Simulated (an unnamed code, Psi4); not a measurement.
# C2H7NSi: results and run times by method

C2H7NSi has 11 atoms, and is taken here with a charge of −1 and with spin multiplicity 2. A run at the CAM-B3LYP/def2-SVPD level (140 basis functions) took 27 s in Psi4, on 1 thread of an Intel Xeon 6975P-C (Granite Rapids).

Neighbour distances include: Si–C 1.86 to 1.87 Å, C–N 1.44 Å, C–C 1.54 Å, Si–H 1.48 Å. Single point, run with Psi4 1.11. Settings: def2-SVPD (140 functions); unrestricted; density fitting. CAM-B3LYP took 27 s on 1 thread of an Intel Xeon 6975P-C (Granite Rapids). Result: energy −424.29651 hartree.

The highest filled level lies above zero in at least one run, where the extra charge is then held only by the finite basis.

Another geometry was used too. Neighbour distances include: Si–C 1.59 to 1.86 Å, C–N 1.39 Å, C–C 1.58 Å, Si–H 1.60 Å. No bond of normal length joins C2H6NSi and H, which come within 1.81 Å. The geometry need not be a minimum. Single point with forces, computed with the unnamed code. Settings: def2-SVP (95 functions); restricted open-shell; LC-ωPBE. Result: energy −424.04568 hartree.

The CAM-B3LYP/def2-SVPD run was launched with `python calc.py`.

Each time is the wall time of a single run on a host shared with other jobs, which makes it rough. Results belong to these settings; their convergence is not shown here.
